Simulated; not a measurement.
# C4H9BOS at 2 levels of theory: results, times and hardware

C4H9BOS (SMILES [BH2-]1[SH+]C2COCC12) has 16 atoms, and is taken here as neutral and with spin multiplicity 1. A run at the r²SCAN-D4/def2-SVP level (147 basis functions) finished in 6.6 s, on 2 threads of an Intel Xeon at 2.5 GHz (Skylake/Cascade Lake). Every run below took under ten seconds.

Neighbour distances include: C–S 1.85 Å, B–S 2.08 Å, C–O 1.40 to 1.43 Å, C–C 1.52 to 1.54 Å. Single points, run with an electronic-structure code. Each run used 2 threads of an Intel Xeon at 2.5 GHz (Skylake/Cascade Lake).

| Method | Basis | Energy (hartree) | HOMO–LUMO gap (eV) | Wall time | Notes |
| --- | --- | --- | --- | --- | --- |
| r²SCAN-D4 | def2-SVP (147 functions) | −655.57634 | 5.39 | 6.6 s | no search from other starts |
| HF | STO-3G (48 functions) | −646.27723 | – | 1.0 s |  |

No cost ratio is given, since the runs differ in settings.

The r²SCAN-D4/def2-SVP run was launched with `dft run input.yaml --threads 2 --pin off --max-ram 5220MiB --events-out events.jsonl --progress --plain --runs-dir runs`.

Each time is the wall time of a single run on a shared host, where other jobs can slow it. The times of the program are those of a development build of December 2026. Unless noted, its times include a search for a lower state from other starts. Results belong to these settings; their convergence is not shown here.
